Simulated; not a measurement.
# How long does r²SCAN take for LiCuS2?

The system is a crystal of composition LiCuS2. A relaxation of cell and atoms at the r²SCAN level (8 atoms, 4×8×3 k mesh) needed 16 min, on 2 threads of an Arm Neoverse V1, building on an earlier run.

Starting cell: 8 atoms, space group R-3m, edges of 7.646, 3.339 and 7.646 Å, angles of 90°, 128.2° and 64.1°, 15.94 Å³ per atom. Relaxation of cell and atoms, run with an electronic-structure code. Further output: DOS, Bader charges, populations and fields on a grid. Settings: plane waves to 500 eV with PAW; a 4×8×3 k mesh; spin-polarised; started from an earlier run. r²SCAN took 16 min on 2 threads of an Arm Neoverse V1. Result: relaxed volume 15.28 Å³/atom, no gap.

Another cell: 4 atoms, space group R-3m, edges of 6.616 Å, angles of 30.4°, 16.47 Å³ per atom. Single point with forces, stress and populations, run with an electronic-structure code. Settings: plane waves to 420 eV with PAW; a 6×6×6 k mesh; spin-polarised. PBE+U (U = 8 eV on Cu) took 13 s on 2 threads of an Arm Neoverse N1. Result: no gap, pressure 1.3 GPa, largest force 1.053 eV/Å.

The forces show that the atoms are well away from equilibrium.

The r²SCAN run was launched with `dft run input.yaml --threads 2 --pin off --max-ram 4096MiB --backend cpu --events-out ev --progress --plain --runs-dir out`.

Times are wall-clock times, each measured once on a shared host, where other jobs can slow it. The times of the program are those of a development build of December 2026. Some runs may not have reached the lowest state. Results belong to these settings; their convergence is not shown here.
